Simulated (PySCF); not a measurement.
Timings for C7H13CaS: M06 and M06-2X

C7H13CaS has 22 atoms, and is taken here with a charge of +1 and with spin multiplicity 1. A run at the M06-2X/ma-def2-SVP level (241 basis functions) finished in 2.4 min in PySCF, on 1 thread of an Intel Xeon at 2.5 GHz.

Neighbour distances: Ca–S 2.49 Å, C–S 1.79 Å, C–C 1.50 to 1.54 Å, C–H 1.08 to 1.10 Å. Single points, run with PySCF 2.14.0 (with in-house routines). Settings: density fitting. Hardware for each run: 1 thread of an Intel Xeon at 2.5 GHz.

Method  Basis                        Energy (hartree)  HOMO–LUMO gap (eV)  Wall time
M06     def2-SV(P) (166 functions)   −1349.45184       3.10                64 s
M06-2X  ma-def2-SVP (241 functions)  −1349.58061       4.53                2.4 min

No cost ratio is given, since the runs differ in settings.

Each time is the wall time of a single run on a shared host, where other jobs can slow it. The results hold for the settings shown, and need not be converged.
